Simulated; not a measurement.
# Timings for Si2H3OF2: HF and r²SCAN

Si2H3OF2 (SMILES F[SiH2]F.[O][SiH]) has 8 atoms, and is taken here as neutral and with spin multiplicity 2. A run at the r²SCAN-D4/def2-SVP level (93 basis functions) needed 3.9 s, on 2 threads of an Arm Neoverse V2. Every run below took under ten seconds.

Neighbour distances: Si–F 1.60 Å, Si–O 1.51 Å, Si–H 1.43 to 1.46 Å. No bond of normal length joins SiH2F2 and SiHO, which come within 2.75 Å. Single points, run with an electronic-structure code. Settings: unrestricted. Each one ran with 2 threads of an Arm Neoverse V2.

| Method | Basis | Energy (hartree) | Wall time | Notes |
| --- | --- | --- | --- | --- |
| r²SCAN-D4 | def2-SVP (93 functions) | −855.16964 | 3.9 s | no search from other starts |
| HF | STO-3G (36 functions) | −842.77704 | 1.4 s |  |

No ratio is drawn from the two times, since the runs differ in settings. ⟨S²⟩ of the unrestricted determinant reaches 1.30, against 0.75 for a pure spin state.

The r²SCAN-D4/def2-SVP run was launched with `dft run input.yaml --threads 2 --pin off --max-ram 4350MiB --events-out events.jsonl --progress --plain --runs-dir runs`.

Times are wall-clock times, each measured once on a shared host, where other jobs can slow it. The times of the program are those of a development build of December 2026. Unless noted, its times include a search for a lower state from other starts. The results hold for the settings shown, and need not be converged.
